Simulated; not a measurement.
# How long does CCSD(T) take for C2H3F2NSn?

C2H3F2NSn has 9 atoms, and is taken here with a charge of +1 and with spin multiplicity 2. A run at the CCSD(T)/def2-TZVPP level (247 basis functions) needed 24 s, on one NVIDIA H100 GPU and 2 threads of an AMD EPYC 7R13 (Zen 3). Every run below took under five minutes.

Neighbour distances: Sn–F 1.90 Å, Sn–C 2.10 Å, C–N 1.15 Å, C–H 1.09 Å. Single points, run with an electronic-structure code. Settings: unrestricted; core potential.

| Method | Basis | Energy (hartree) | Correlation energy (hartree) | Wall time | Hardware | Notes |
| --- | --- | --- | --- | --- | --- | --- |
| PBE-D4 | def2-TZVPP (247 functions) | −546.18331 | – | 17 s | 2 threads, AMD EPYC 7R13 (Zen 3) |  |
| r²SCAN-D4 | def2-TZVPP (247 functions) | −546.44915 | – | 49 s | 2 threads, AMD EPYC 7R13 (Zen 3) |  |
| B3LYP-D4 | def2-TZVPP (247 functions) | −546.59666 | – | 46 s | 2 threads, AMD EPYC 7R13 (Zen 3) |  |
| PBE0-D4 | def2-TZVPP (247 functions) | −546.16695 | – | 35 s | 2 threads, AMD EPYC 7R13 (Zen 3) |  |
| ωB97M-V | def2-TZVPP (247 functions) | −546.35643 | – | 1.7 min | 2 threads, AMD EPYC 7R13 (Zen 3) |  |
| B2PLYP | def2-TZVPP (247 functions) | −546.08652 | – | 88 s | 2 threads, AMD EPYC 7R13 (Zen 3) | 9 frozen orbitals |
| MP2 | def2-QZVPP (457 functions) | −545.51012 | −1.54727 | 31 s | 1 × NVIDIA H100 + 2 threads, AMD EPYC 7R13 (Zen 3) | 9 frozen orbitals |
| CCSD(T) | def2-TZVPP (247 functions) | −545.26800 | −1.32475 | 24 s | 1 × NVIDIA H100 + 2 threads, AMD EPYC 7R13 (Zen 3) | 9 frozen orbitals |

No ratio to PBE-D4/def2-TZVPP is drawn for the higher levels, because of different hardware or settings or searches for a lower state. The T1 diagnostic reaches 0.049, so coupled cluster is less dependable here than usual.

The CCSD(T)/def2-TZVPP run was launched with `dft run in.yaml --threads 2 --pin off --events-out ev --progress --plain --max-ram 20480MiB --backend cuda --devices 0, --max-vram 18GiB`.

Times are wall-clock times, each measured once on a host shared with other jobs, which makes it rough. Other jobs may have used the GPU too. The program was a development build of December 2026, and later builds may differ in speed. Unless noted, its times include a search for a lower state from other starts. The results hold for the settings shown, and need not be converged.
